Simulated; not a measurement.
MgCd3Se3 at 2 levels of theory: results, times and hardware

The system is a crystal of composition MgCd3Se3. A run at the r²SCAN level (7 atoms, 8×8×4 k mesh) took 2.2 min, on 1 thread of an Intel Xeon Platinum 8259CL (Cascade Lake). Every run below took under five minutes.

Cell: 7 atoms, space group Pmm2, edges of 4.151, 4.158 and 11.383 Å, angles of 90°, 28.07 Å³ per atom. Single points with forces and stress, computed with an electronic-structure code. Settings: no spin polarisation. Each one ran with 1 thread of an Intel Xeon Platinum 8259CL (Cascade Lake).

Method  Basis        k mesh  Gap (eV)  Pressure (GPa)  Largest force (eV/Å)  Wall time
PBE     PAW, 420 eV  6×6×2   none      0.1             0.007                 36 s
r²SCAN  PAW, 500 eV  8×8×4   none      −1.4            0.055                 2.2 min

No ratio is drawn from the two times, since the runs differ in settings.

The r²SCAN run was launched with:
    dft run input.yaml --threads 1 --pin off --max-ram 2560MiB --backend cpu --events-out ev --progress --plain --runs-dir out

Each time is the wall time of a single run on a shared host, where other jobs can slow it. The program was a development build of December 2026, and later builds may differ in speed. Results belong to these settings; their convergence is not shown here.
